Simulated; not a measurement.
# Timings for C2H8AlSi: HF and r²SCAN

C2H8AlSi (SMILES C[SiH+][CH2][AlH2]) has 12 atoms, and is taken here with a charge of +1 and with spin multiplicity 1. A run at the r²SCAN-D4/def2-SVP level (104 basis functions) took 2.0 s, on 2 threads of an Arm Neoverse V1. Every run below took under ten seconds.

Neighbour distances include: Si–C 1.86 to 1.88 Å, Al–C 2.07 Å, Si–H 1.46 Å, Al–H 1.53 to 1.54 Å. Single points, run with an electronic-structure code. Hardware for each run: 2 threads of an Arm Neoverse V1.

| Method | Basis | Energy (hartree) | Wall time | Notes |
| --- | --- | --- | --- | --- |
| r²SCAN-D4 | def2-SVP (104 functions) | −612.32353 | 2.0 s | no search from other starts |
| HF | STO-3G (36 functions) | −603.93003 | 0.14 s |  |

No cost ratio is given, since the runs differ in settings.

The r²SCAN-D4/def2-SVP run was launched with `dft run input.yaml --threads 2 --pin off --max-ram 4350MiB --events-out events.jsonl --progress --plain --runs-dir runs`.

Each time is the wall time of a single run on a shared host, where other jobs can slow it. The times of the program are those of a development build of December 2026. Unless noted, its times include a search for a lower state from other starts. The results hold for the settings shown, and need not be converged.
